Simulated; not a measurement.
# Timings for C3H6Au: MP2 and CCSD(T)

C3H6Au (SMILES C[C+](C)[Au]) has 10 atoms, and is taken here with a charge of +1 and with spin multiplicity 1. A run at the CCSD(T)/def2-SVP level (104 basis functions) took 13 s, on 2 threads of an Intel Xeon at 2.7 GHz. Every run below took under a minute.

Neighbour distances: Au–C 1.94 Å, C–C 1.45 Å, C–H 1.10 to 1.12 Å. Single points, run with an electronic-structure code. Settings: core potential. Hardware for each run: 2 threads of an Intel Xeon at 2.7 GHz.

| Method | Basis | Energy (hartree) | Correlation energy (hartree) | Wall time | Notes |
| --- | --- | --- | --- | --- | --- |
| MP2 | def2-TZVPP (233 functions) | −252.74838 | −1.10348 | 6.0 s | 3 frozen orbitals |
| CCSD(T) | def2-SVP (104 functions) | −252.30664 | −0.79907 | 13 s | 3 frozen orbitals |

No ratio is drawn from the two times, since the runs differ in settings.

The CCSD(T)/def2-SVP run was launched with `dft run input.yaml --threads 2 --pin off --max-ram 4350MiB --events-out events.jsonl --progress --plain --runs-dir runs`.

Each time is the wall time of a single run on a host shared with other jobs, which makes it rough. The times of the program are those of a development build of December 2026. Unless noted, its times include a search for a lower state from other starts. The results hold for the settings shown, and need not be converged.
